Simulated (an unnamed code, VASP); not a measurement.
# Timings for LuYAs2: PBE, HSE06 and more

The system is a crystal of composition LuYAs2. A run at the HSE06 level (4 atoms, 4×4×2 k mesh) took 37 s in the unnamed code, on 4 threads of an Arm Neoverse N1.

Cell: 4 atoms, space group P4/mmm, edges of 4.069, 4.069 and 5.749 Å, angles of 90°, 23.80 Å³ per atom. Single points with forces and stress, computed with the unnamed code. Settings: no spin polarisation.
- PBE (plane waves to 420 eV with PAW; 4×4×4 mesh): 2.9 s on 4 threads of an Arm Neoverse N1; no gap, pressure 0.2 GPa
- r²SCAN (plane waves to 500 eV with PAW; 6×6×4 mesh; also bands on a path): 13 s on 2 threads of an Arm Neoverse V1; no gap, pressure 0.0 GPa
- HSE06 (plane waves to 420 eV with PAW; 4×4×2 mesh): 37 s on 4 threads of an Arm Neoverse N1; no gap, pressure 0.0 GPa

No ratio to PBE is drawn for r²SCAN or HSE06, since the runs differ in hardware or settings.

Starting cell: 4 atoms, space group P4/mmm, edges of 4.075, 4.075 and 5.763 Å, angles of 90°, 23.92 Å³ per atom. Relaxation of cell and atoms, run with VASP 6.6.1. Settings: plane waves to 660 eV with PAW (As, Lu, Y_sv); a 6×6×4 k mesh; no spin polarisation; r²SCAN. Result: relaxed volume 23.87 Å³/atom, no gap.

The HSE06 run was launched with `dft run input.yaml --threads 4 --pin off --max-ram 3686MiB --backend cpu --events-out ev --progress --plain --runs-dir out`.

Times are wall-clock times, each measured once on a host shared with other jobs, which makes it rough. The times of the unnamed code are those of a development build of December 2026. The 4×4×2 mesh is coarse, and a denser one would cost more. Results belong to these settings; their convergence is not shown here.
